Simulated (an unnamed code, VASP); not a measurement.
# Timings for PbSe2: PBE, HSE06 and more

The system is a crystal of composition PbSe2. A run at the HSE06 level (3 atoms, 4×4×4 k mesh) needed 25 s in the unnamed code, on 4 threads of an Arm Neoverse N1.

Cell: 3 atoms, space group Fm-3m, edges of 5.001 Å, angles of 60°, 29.48 Å³ per atom. Single points with forces and stress, computed with the unnamed code. Settings: no spin polarisation.
- PBE (plane waves to 420 eV with PAW; 4×4×4 mesh): 1.1 s on 4 threads of an Arm Neoverse N1; no gap, pressure 1.3 GPa
- r²SCAN (plane waves to 500 eV with PAW; 6×6×6 mesh; also bands on a path): 7.9 s on 2 threads of an Arm Neoverse N1; no gap, pressure 0.0 GPa
- HSE06 (plane waves to 420 eV with PAW; 4×4×4 mesh; also fields on a grid): 25 s on 4 threads of an Arm Neoverse N1; no gap, pressure −0.6 GPa

No ratio to PBE is drawn for r²SCAN or HSE06, since the runs differ in hardware or settings.

Starting cell: 3 atoms, space group Fm-3m, edges of 5.036 Å, angles of 60°, 30.11 Å³ per atom. Relaxation of cell and atoms, computed with VASP 6.6.1. Settings: plane waves to 600 eV with PAW (Pb_d, Se); a 6×6×6 k mesh; no spin polarisation; r²SCAN. Result: relaxed volume 29.50 Å³/atom, no gap.

The HSE06 run was launched with `dft run input.yaml --threads 4 --pin off --max-ram 3686MiB --backend cpu --events-out ev --progress --plain --runs-dir out`.

Each time is the wall time of a single run on a shared host, where other jobs can slow it. The times of the unnamed code are those of a development build of December 2026. The results hold for the settings shown, and need not be converged.
